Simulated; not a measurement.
# How long does HSE06 take for Be8S8?

The system is a slab of composition Be8S8. A run at the HSE06 level (16 atoms, 4×3×1 k mesh) needed 34 s, on one NVIDIA H100 GPU and 2 threads of an AMD EPYC 7R13 (Zen 3). Every run below took under a minute.

Cell: 16 atoms, edges of 3.421, 4.838 and 24.973 Å, angles of 90°. Single points with forces, populations and analysis of states, run with an electronic-structure code. Settings: a 4×3×1 k mesh; no spin polarisation. Each one ran with one NVIDIA H100 GPU and 2 threads of an AMD EPYC 7R13 (Zen 3).

| Method | Basis | Gap (eV) | Largest force (eV/Å) | Wall time | Notes |
| --- | --- | --- | --- | --- | --- |
| r²SCAN | PAW, 500 eV | 3.32 | 0.135 | 11 s |  |
| HSE06 | PAW, 420 eV | 3.80 | 0.092 | 34 s | also fields on a grid |

No ratio is drawn from the two times, since the runs differ in settings.

The HSE06 run was launched with `dft run in.yaml --threads 2 --pin off --max-ram 20900MiB --runs-dir r --events-out ev --progress --plain --backend cuda --devices 0, --max-vram 18GiB`.

Each time is the wall time of a single run on a shared host, where other jobs can slow it. Other jobs may have used the GPU too. The program was a development build of December 2026, and later builds may differ in speed. Gaps lie between the cell's highest filled and lowest empty level on the k mesh. Results belong to these settings; their convergence is not shown here.
